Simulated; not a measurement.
# Mo3H6S8 at 6 levels of theory: results, times and hardware

Mo3H6S8 has 17 atoms, and is taken here with a charge of −1 and with spin multiplicity 2. A run at the PBE-QIDH/def2-TZVP level (452 basis functions) finished in 11 s, on one NVIDIA H100 GPU and 2 threads of an AMD EPYC 7R13 (Zen 3), building on an earlier run.

Neighbour distances: Mo–Mo 2.45 to 2.80 Å, Mo–S 2.14 to 2.52 Å, S–H 1.36 to 1.39 Å. Single points, run with an electronic-structure code. Settings: def2-TZVP (452 functions); unrestricted; no search from other starts; density fitting; core potential. Each one ran with one NVIDIA H100 GPU and 2 threads of an AMD EPYC 7R13 (Zen 3).

| Method | Energy (hartree) | Wall time | Notes |
| --- | --- | --- | --- |
| BLYP-D4 | −3394.41426 | 5.5 s | started from an earlier run |
| PBE-D4 | −3393.21577 | 6.0 s | started from an earlier run |
| r²SCAN-D4 | −3394.33710 | 8.5 s | started from an earlier run |
| PBE0-D4 | −3393.27358 | 9.5 s |  |
| r²SCAN0-D4 | −3394.08174 | 11 s | started from an earlier run |
| PBE-QIDH | −3392.25114 | 11 s | 40 frozen orbitals; started from an earlier run |

No ratio to PBE-D4 is drawn for the higher levels, because of different settings or a start from an earlier run. ⟨S²⟩ of the unrestricted determinant reaches 2.51, against 0.75 for a pure spin state.

The PBE-QIDH run was launched with `dft run in.yaml --threads 2 --pin off --events-out ev --progress --plain --max-ram 32768MiB --backend cuda --devices 0, --max-vram 18GiB`.

Times are wall-clock times, each measured once on a shared host, where other jobs can slow it. Other jobs may have used the GPU too. The program was a development build of December 2026, and later builds may differ in speed. Results belong to these settings; their convergence is not shown here.
